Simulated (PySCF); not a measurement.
# Timings for C5H6F3PSi: ωB97X-D and PBE0

C5H6F3PSi (SMILES C=CC([SiH3])=PC(F)=C(F)F) has 16 atoms, and is taken here as neutral and with spin multiplicity 1. An NMR calculation at the PBE0/pcSseg-1 level (214 basis functions) needed 35 s in PySCF, on 1 thread of an Arm Neoverse V1. Every run below took under a minute.

Neighbour distances include: C–P 1.69 to 1.82 Å, Si–C 1.89 Å, C–F 1.30 to 1.34 Å, C–C 1.35 to 1.46 Å. NMR calculations, computed with PySCF 2.14.0 (with in-house routines). Settings: pcSseg-1 (214 functions); density fitting. Hardware for each run: 1 thread of an Arm Neoverse V1.
- PBE0 (continuum solvent, benzene): 35 s; mean C shielding 29.5 ppm, mean H shielding 25.75 ppm, HOMO–LUMO gap 4.09 eV
- ωB97X-D: 49 s; mean C shielding 28.8 ppm, mean H shielding 25.94 ppm, HOMO–LUMO gap 7.33 eV

No cost ratio is given, since the runs differ in settings.

Each time is the wall time of a single run on a shared host, where other jobs can slow it. The results hold for the settings shown, and need not be converged.
